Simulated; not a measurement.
# What revPBE and r²SCAN cost for CH5Cl2InSe

CH5Cl2InSe has 10 atoms, and is taken here with a charge of +1 and with spin multiplicity 2. A run at the r²SCAN/ANO-RCC-VTZP level (279 basis functions) needed 58 s, on 4 threads of an Intel Xeon at 2.5 GHz.

Neighbour distances include: In–Se 2.90 Å, In–Cl 2.35 Å, In–C 2.14 Å, Se–H 1.47 Å. Single point, run with an electronic-structure code. Settings: x2c-TZVPPall (293 functions); restricted open-shell. revPBE took 53 s on 4 threads of an Intel Xeon at 2.5 GHz. Result: energy −9274.63126 hartree.

Another geometry was used too. Neighbour distances include: In–Se 2.87 Å, In–Cl 2.35 to 2.37 Å, In–C 2.10 Å, Se–H 1.45 to 1.47 Å. The geometry need not be a minimum. Single point with forces, run with an electronic-structure code. Settings: ANO-RCC-VTZP (279 functions); unrestricted; no search from other starts. r²SCAN took 58 s on 4 threads of an Intel Xeon at 2.5 GHz. Result: energy −9274.91418 hartree.

The r²SCAN/ANO-RCC-VTZP run was launched with `dft run in.yaml --threads 4 --pin off --events-out ev --progress --plain --max-ram 11315MiB`.

Times are wall-clock times, each measured once on a host shared with other jobs, which makes it rough. The program was a development build of December 2026, and later builds may differ in speed. Unless noted, its times include a search for a lower state from other starts. Results belong to these settings; their convergence is not shown here.
